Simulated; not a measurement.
# Timings for Si2N2O: PBE, CCSD(T) and more

Si2N2O has 5 atoms, and is taken here as neutral and with spin multiplicity 1. A run at the CCSD(T)/def2-TZVPP level (177 basis functions) finished in 26 s, on 4 threads of an Arm Neoverse V2, building on an earlier run. Every run below took under a minute.

Neighbour distances: Si–Si 2.38 Å, Si–O 1.67 to 1.80 Å, Si–N 1.94 Å, N–N 1.13 Å. Single points, computed with an electronic-structure code. Settings: no search from other starts; started from an earlier run. Each run used 4 threads of an Arm Neoverse V2.

| Method | Basis | Energy (hartree) | Correlation energy (hartree) | HOMO–LUMO gap (eV) | Dipole (D) | Wall time | Notes |
| --- | --- | --- | --- | --- | --- | --- | --- |
| BLYP-D4 | def2-TZVP (167 functions) | −763.80882 | – | 1.42 | – | 1.1 s |  |
| PBE-D4 | def2-TZVP (167 functions) | −763.32816 | – | 1.44 | 1.05 | 1.2 s | also forces |
| r²SCAN-D4 | def2-TZVP (167 functions) | −763.65065 | – | 1.65 | – | 2.3 s |  |
| PBE0-D4 | def2-TZVP (167 functions) | −763.35007 | – | 3.04 | – | 1.6 s |  |
| ωB97M-V | def2-TZVP (167 functions) | −763.72186 | – | 6.69 | – | 4.8 s |  |
| MP2 | def2-TZVP (167 functions) | −762.51302 | −0.82389 | – | – | 1.5 s | 13 frozen orbitals |
| RPA@PBE | def2-TZVP (167 functions) | −762.90434 | −1.28721 | – | – | 2.5 s | 13 frozen orbitals |
| CCSD(T) | def2-TZVPP (177 functions) | −762.57062 | −0.88122 | – | – | 26 s | 13 frozen orbitals |

No ratio to PBE-D4/def2-TZVP is drawn for the higher levels, since the runs differ in settings.

The CCSD(T)/def2-TZVPP run was launched with `dft run in.yaml --threads 4 --pin off --events-out ev --progress --plain --max-ram 4787MiB`.

Each time is the wall time of a single run on a host shared with other jobs, which makes it rough. The times of the program are those of a development build of December 2026. Results belong to these settings; their convergence is not shown here.
